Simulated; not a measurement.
# C4 at 11 levels of theory: results, times and hardware

C4 has 4 atoms, and is taken here with a charge of +1 and with spin multiplicity 2. A run at the CCSD(T)/def2-TZVPP level (124 basis functions) needed 18 s, on 4 threads of an Arm Neoverse V1, building on an earlier run. Every run below took under a minute.

Neighbour distances: C–C 1.38 to 1.62 Å. Single points, run with an electronic-structure code. Settings: unrestricted; no search from other starts. Each one ran with 4 threads of an Arm Neoverse V1.

| Method | Basis | Energy (hartree) | Correlation energy (hartree) | Wall time | Notes |
| --- | --- | --- | --- | --- | --- |
| PBE-D4 | def2-TZVP (124 functions) | −151.54895 | – | 1.1 s | started from an earlier run |
| B97M-V | def2-TZVP (124 functions) | −151.75124 | – | 3.1 s | started from an earlier run |
| r²SCAN-D4 | def2-TZVP (124 functions) | −151.64634 | – | 2.2 s | started from an earlier run |
| HF | 6-31G (36 functions) | −150.66920 | – | 0.15 s |  |
| B3LYP-D4 | 6-31G (36 functions) | −151.58692 | – | 0.50 s |  |
| CAM-B3LYP-D4 | def2-TZVP (124 functions) | −151.62818 | – | 1.7 s | started from an earlier run |
| ωB97M-V | def2-TZVP (124 functions) | −151.68157 | – | 7.5 s | started from an earlier run |
| PBE-QIDH | def2-TZVP (124 functions) | −151.49821 | – | 1.9 s | 4 frozen orbitals; started from an earlier run |
| MP2 | def2-TZVP (124 functions) | −151.30866 | −0.47070 | 1.2 s | 4 frozen orbitals; started from an earlier run |
| RPA@PBE | def2-TZVP (124 functions) | −151.63642 | −0.86990 | 1.4 s | 4 frozen orbitals; started from an earlier run |
| CCSD(T) | def2-TZVPP (124 functions) | −151.39164 | −0.55367 | 18 s | 4 frozen orbitals; started from an earlier run |

No ratio to PBE-D4/def2-TZVP is drawn for the higher levels, because of different settings or a start from an earlier run. ⟨S²⟩ of the unrestricted determinant reaches 1.99, against 0.75 for a pure spin state. The T1 diagnostic reaches 0.086, so coupled cluster is less dependable here than usual.

The CCSD(T)/def2-TZVPP run was launched with `dft run in.yaml --threads 4 --pin off --events-out ev --progress --plain --max-ram 3916MiB`.

Times are wall-clock times, each measured once on a shared host, where other jobs can slow it. The times of the program are those of a development build of December 2026. The results hold for the settings shown, and need not be converged.
